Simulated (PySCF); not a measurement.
How long does PBE0 take for C5H8O2S?

C5H8O2S (SMILES C=CC1CS(=O)(=O)C1) has 16 atoms, and is taken here as neutral and with spin multiplicity 1. An NMR calculation at the PBE0/pcSseg-1 level (183 basis functions) took 35 s in PySCF, on 1 thread of an Arm Neoverse V1. Every run below took under a minute.

Neighbour distances: S–O 1.43 Å, C–S 1.83 Å, C–C 1.32 to 1.54 Å, C–H 1.08 to 1.09 Å. NMR calculations with field gradients, run with PySCF 2.14.0 (with in-house routines). Settings: density fitting. Hardware for each run: 1 thread of an Arm Neoverse V1.

Method  Basis                     Mean C shielding (ppm)  Mean H shielding (ppm)  HOMO–LUMO gap (eV)  Wall time  Notes
PBE0    pcSseg-1 (183 functions)  96.2                    27.25                   7.88                35 s       also fields on a grid
X3LYP   6-31G (92 functions)      111.5                   28.65                   7.72                13 s

No ratio is drawn from the two times, since the runs differ in settings.

Times are wall-clock times, each measured once on a shared host, where other jobs can slow it. The results hold for the settings shown, and need not be converged.
